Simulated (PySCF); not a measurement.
# Timings for BSiH4: HF, CCSD(T) and more

BSiH4 has 6 atoms, and is taken here with a charge of −1 and with spin multiplicity 1. A run at the CCSD(T)/ma-def2-TZVP level (100 basis functions) took 13 s in PySCF, on 1 thread of an Arm Neoverse V2.

Neighbour distances: B–Si 1.93 Å, Si–H 1.49 Å, B–H 1.21 Å. Single points, run with PySCF 2.14.0 (with in-house routines). Settings: ma-def2-TZVP (100 functions). Each run used 1 thread of an Arm Neoverse V2.

| Method | Energy (hartree) | Correlation energy (hartree) | HOMO–LUMO gap (eV) | Wall time | Notes |
| --- | --- | --- | --- | --- | --- |
| HF | −315.90795 | – | 5.00 | 0.27 s | density fitting |
| ωB97X-D3(BJ) | −316.78806 | – | 5.54 | 0.90 s | density fitting |
| MP2 | −316.15491 | −0.24696 | – | 1.3 s | 6 frozen orbitals |
| CCSD(T) | −316.20572 | −0.29777 | – | 13 s | 6 frozen orbitals |

No ratio to HF is drawn for ωB97X-D3(BJ), MP2 or CCSD(T), because of different settings or a very short run. MP2 gives 83 % of the correlation energy of CCSD(T).

Each time is the wall time of a single run on a host shared with other jobs, which makes it rough. The results hold for the settings shown, and need not be converged.
